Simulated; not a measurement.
# What PBE and PBE0 cost for C4CrO4

C4CrO4 has 9 atoms, and is taken here with a charge of +1 and with spin multiplicity 2. A geometry optimisation at the PBE0/def2-TZVP level (293 basis functions) finished in 8.7 min, on 16 threads of an AMD EPYC 7R43 (Zen 3). Every run below took under ten minutes.

Neighbour distances at the start: Cr–C 1.95 to 2.04 Å, C–O 1.12 to 1.16 Å. Geometry optimisations, computed with an electronic-structure code. Settings: unrestricted.
- PBE (def2-SVP, 143 functions): 2.0 min on 16 threads of an Intel Xeon at 2.5 GHz (Skylake/Cascade Lake); energy −1496.36577 hartree
- PBE0 (def2-TZVP, 293 functions): 8.7 min on 16 threads of an AMD EPYC 7R43 (Zen 3); energy −1497.00708 hartree

No cost ratio is given, since the runs differ in hardware and settings. ⟨S²⟩ of the unrestricted determinant reaches 1.64, against 0.75 for a pure spin state.

The PBE0/def2-TZVP run was launched with `dft run input.yaml --threads 16 --pin off --max-ram 49152MiB --backend cpu --events-out ev --progress --plain --runs-dir out`.

Each time is the wall time of a single run on a host shared with other jobs, which makes it rough. The times of the program are those of a development build of December 2026. Unless noted, its times include a search for a lower state from other starts. The results hold for the settings shown, and need not be converged.
